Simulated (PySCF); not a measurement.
# How long does PBE0 take for C2H2I?

C2H2I (SMILES C=C=[I+]) has 5 atoms, and is taken here with a charge of +1 and with spin multiplicity 1. A run at the PBE0-D3(BJ)/def2-TZVP level (124 basis functions) took 2.5 s in PySCF, on 1 thread of an Arm Neoverse V1.

Neighbour distances: C–I 1.92 Å, C–C 1.28 Å, C–H 1.10 Å. Single points, run with PySCF 2.14.0 (with in-house routines). Settings: def2-TZVP (124 functions); density fitting; core potential. Each one ran with 1 thread of an Arm Neoverse V1.
- OPBE: 6.2 s; energy −375.15182 hartree, HOMO–LUMO gap 2.26 eV
- BHandHLYP: 2.6 s; energy −374.65763 hartree, HOMO–LUMO gap 6.20 eV
- LC-ωPBE: 6.8 s; energy −374.72204 hartree, HOMO–LUMO gap 8.93 eV
- PBE0-D3(BJ): 2.5 s; energy −374.67661 hartree, HOMO–LUMO gap 4.18 eV

With matching settings and hardware, LC-ωPBE took about 1.1 times as long as OPBE. No ratio to OPBE is drawn for BHandHLYP or PBE0-D3(BJ), because of a very short run.

Times are wall-clock times, each measured once on a host shared with other jobs, which makes it rough. The results hold for the settings shown, and need not be converged.
